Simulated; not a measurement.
# Timings for C4H3BrN2O: HF and r²SCAN

C4H3BrN2O (SMILES O=Cn1nccc1Br) has 11 atoms, and is taken here as neutral and with spin multiplicity 1. A run at the r²SCAN-D4/def2-SVP level (145 basis functions) finished in 4.2 s, on 2 threads of an Arm Neoverse V2.

Neighbour distances include: C–Br 1.86 Å, C–O 1.19 Å, N–N 1.35 Å, C–N 1.31 to 1.38 Å. Single points, computed with an electronic-structure code. Hardware for each run: 2 threads of an Arm Neoverse V2.
- r²SCAN-D4 (def2-SVP, 145 functions; no search from other starts): 4.2 s; energy −2912.33100 hartree, HOMO–LUMO gap 4.11 eV
- HF (STO-3G, 56 functions): 0.42 s; energy −2877.29846 hartree

No ratio is drawn from the two times, since the runs differ in settings.

The r²SCAN-D4/def2-SVP run was launched with `dft run input.yaml --threads 2 --pin off --max-ram 5220MiB --events-out events.jsonl --progress --plain --runs-dir runs`.

Times are wall-clock times, each measured once on a shared host, where other jobs can slow it. The times of the program are those of a development build of December 2026. Unless noted, its times include a search for a lower state from other starts. The results hold for the settings shown, and need not be converged.
